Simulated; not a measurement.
# The cost of calculations on C3H6FNa

C3H6FNa has 11 atoms, and is taken here as neutral and with spin multiplicity 1. A run at the r²SCAN-D4/def2-SVP level (101 basis functions) finished in 1.8 s, on 2 threads of an Arm Neoverse V2.

Neighbour distances include: Na–F 1.96 Å, Na–C 2.22 Å, C–F 1.51 Å, C–C 1.51 to 1.52 Å. Single points, computed with an electronic-structure code. Each one ran with 2 threads of an Arm Neoverse V2.

| Method | Basis | Energy (hartree) | Wall time | Notes |
| --- | --- | --- | --- | --- |
| r²SCAN-D4 | def2-SVP (101 functions) | −379.65085 | 1.8 s | no search from other starts |
| HF | STO-3G (35 functions) | −373.56090 | 0.12 s |  |

No ratio is drawn from the two times, since the runs differ in settings.

The r²SCAN-D4/def2-SVP run was launched with `dft run input.yaml --threads 2 --pin off --max-ram 4350MiB --events-out events.jsonl --progress --plain --runs-dir runs`.

Times are wall-clock times, each measured once on a shared host, where other jobs can slow it. The times of the program are those of a development build of December 2026. Unless noted, its times include a search for a lower state from other starts. The results hold for the settings shown, and need not be converged.
